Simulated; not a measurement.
# What PBE and RPA@PBE cost for Sb2O4

Sb2O4 has 6 atoms, and is taken here with a charge of −1 and with spin multiplicity 2. A run at the RPA@PBE/def2-TZVPD level (272 basis functions) needed 18 s, on 4 threads of an AMD EPYC 7B13 (Zen 3), building on an earlier run. Every run below took under five minutes.

Neighbour distances: Sb–Sb 3.13 Å, Sb–O 1.91 to 2.07 Å. Single points, run with an electronic-structure code. Settings: def2-TZVPD (272 functions); unrestricted; no search from other starts; core potential; started from an earlier run. Each one ran with 4 threads of an AMD EPYC 7B13 (Zen 3).

| Method | Energy (hartree) | Correlation energy (hartree) | Wall time | Notes |
| --- | --- | --- | --- | --- |
| PBE-D4 | −781.35123 | – | 6.0 s | also forces |
| r²SCAN-D4 | −781.67891 | – | 15 s |  |
| PBE0-D4 | −781.30444 | – | 18 s |  |
| r²SCANh-D4 | −781.61540 | – | 25 s |  |
| ωB97M-V | −781.45261 | – | 1.7 min |  |
| B2PLYP | −781.01797 | – | 27 s | 12 frozen orbitals |
| MP2 | −779.75955 | −1.64435 | 20 s | 12 frozen orbitals |
| RPA@PBE | −780.38202 | −2.44734 | 18 s | 12 frozen orbitals |

No ratio to PBE-D4 is drawn for the higher levels, since the runs differ in settings.

The RPA@PBE run was launched with `dft run in.yaml --threads 4 --pin off --events-out ev --progress --plain --max-ram 4787MiB`.

Times are wall-clock times, each measured once on a shared host, where other jobs can slow it. The times of the program are those of a development build of December 2026. The results hold for the settings shown, and need not be converged.
